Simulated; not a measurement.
# What PBE and CCSD(T) cost for C3H10Cl3Si2

C3H10Cl3Si2 has 18 atoms, and is taken here as neutral and with spin multiplicity 2. A run at the CCSD(T)/def2-TZVPP level (443 basis functions) needed 61 s, on one NVIDIA H100 GPU and 11 threads of an AMD EPYC 7R13 (Zen 3). Every run below took under five minutes.

Neighbour distances: Si–Cl 2.06 to 2.07 Å, Si–C 1.87 Å, Si–H 1.48 Å, C–H 1.09 to 1.10 Å. No bond of normal length joins SiHCl3 and C3H9Si, which come within 2.78 Å. The geometry need not be a minimum. Single points, run with an electronic-structure code. Settings: unrestricted.

| Method | Basis | Energy (hartree) | Correlation energy (hartree) | Wall time | Hardware | Notes |
| --- | --- | --- | --- | --- | --- | --- |
| LDA | def2-TZVPP (443 functions) | −2072.23793 | – | 11 s | 1 × NVIDIA H100 + 11 threads, AMD EPYC 7R13 (Zen 3) |  |
| PBE-D4 | def2-TZVPP (443 functions) | −2079.15024 | – | 14 s | 1 × NVIDIA H100 + 11 threads, AMD EPYC 7R13 (Zen 3) |  |
| B97M-V | def2-TZVPP (443 functions) | −2079.66956 | – | 8.0 s | 1 × NVIDIA H100 + 11 threads, AMD EPYC 7R13 (Zen 3) |  |
| r²SCAN-D4 | def2-TZVPP (443 functions) | −2079.96268 | – | 7.0 s | 1 × NVIDIA H100 + 11 threads, AMD EPYC 7R13 (Zen 3) |  |
| HF | STO-3G (70 functions) | −2053.11944 | – | 1.1 s | 11 threads, AMD EPYC 7R13 (Zen 3) |  |
| B3LYP-D4 | def2-TZVPP (443 functions) | −2080.29007 | – | 13 s | 1 × NVIDIA H100 + 11 threads, AMD EPYC 7R13 (Zen 3) |  |
| PBE0-D4 | def2-TZVPP (443 functions) | −2079.34225 | – | 19 s | 1 × NVIDIA H100 + 11 threads, AMD EPYC 7R13 (Zen 3) |  |
| ωB97M-V | def2-TZVPP (443 functions) | −2079.98152 | – | 12 s | 1 × NVIDIA H100 + 11 threads, AMD EPYC 7R13 (Zen 3) |  |
| PBE-QIDH | def2-TZVPP (443 functions) | −2078.88905 | – | 15 s | 1 × NVIDIA H100 + 11 threads, AMD EPYC 7R13 (Zen 3) | 28 frozen orbitals |
| MP2 | def2-QZVPP (821 functions) | −2077.54891 | −1.45981 | 9.0 s | 1 × NVIDIA H100 + 11 threads, AMD EPYC 7R13 (Zen 3) | 28 frozen orbitals |
| RPA@PBE | def2-TZVPP (443 functions) | −2078.21741 | −2.28969 | 16 s | 1 × NVIDIA H100 + 11 threads, AMD EPYC 7R13 (Zen 3) | 28 frozen orbitals |
| CCSD(T) | def2-TZVPP (443 functions) | −2077.53854 | −1.51118 | 61 s | 1 × NVIDIA H100 + 11 threads, AMD EPYC 7R13 (Zen 3) | 28 frozen orbitals |

No ratio to PBE-D4/def2-TZVPP is drawn for the higher levels, because of different settings or searches for a lower state. A busy host probably lengthened the run of PBE0-D4/def2-TZVPP.

The CCSD(T)/def2-TZVPP run was launched with `dft run in.yaml --threads 11 --pin off --events-out ev --progress --plain --max-ram 174080MiB --backend cuda --devices 0, --max-vram 75GiB`.

Times are wall-clock times, each measured once on a shared host, where other jobs can slow it. The program was a development build of December 2026, and later builds may differ in speed. Unless noted, its times include a search for a lower state from other starts. Results belong to these settings; their convergence is not shown here.
